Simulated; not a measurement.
The cost of calculations on C5H5NO3

C5H5NO3 (SMILES COc1coc(C=O)n1) has 14 atoms, and is taken here as neutral and with spin multiplicity 1. A run at the CCSD(T)/def2-SVP level (151 basis functions) took 2.9 min, on 2 threads of an Intel Xeon at 2.5 GHz (Skylake/Cascade Lake). Every run below took under five minutes.

Neighbour distances: C–O 1.22 to 1.43 Å, C–N 1.32 to 1.37 Å, C–C 1.39 to 1.47 Å, C–H 1.09 to 1.13 Å. Single points, run with an electronic-structure code. Each run used 2 threads of an Intel Xeon at 2.5 GHz (Skylake/Cascade Lake).

Method   Basis                       Energy (hartree)  Correlation energy (hartree)  Wall time  Notes
MP2      def2-TZVPP (349 functions)  −473.10110        −1.68609                      60 s       9 frozen orbitals
CCSD(T)  def2-SVP (151 functions)    −472.31398        −1.44905                      2.9 min    9 frozen orbitals

No ratio is drawn from the two times, since the runs differ in settings.

Another geometry was used too. Neighbour distances: C–O 1.20 to 1.42 Å, C–N 1.32 to 1.35 Å, C–C 1.38 to 1.45 Å, C–H 1.07 to 1.10 Å. Single point, run with an electronic-structure code. Settings: def2-SVP (151 functions); no search from other starts. r²SCAN-D4 took 8.1 s on 2 threads of an Intel Xeon at 2.5 GHz (Skylake/Cascade Lake). Result: energy −473.31926 hartree, HOMO–LUMO gap 3.09 eV.

The CCSD(T)/def2-SVP run was launched with:
    dft run input.yaml --threads 2 --pin off --max-ram 5220MiB --events-out events.jsonl --progress --plain --runs-dir runs

Times are wall-clock times, each measured once on a host shared with other jobs, which makes it rough. The times of the program are those of a development build of December 2026. Unless noted, its times include a search for a lower state from other starts. Results belong to these settings; their convergence is not shown here.
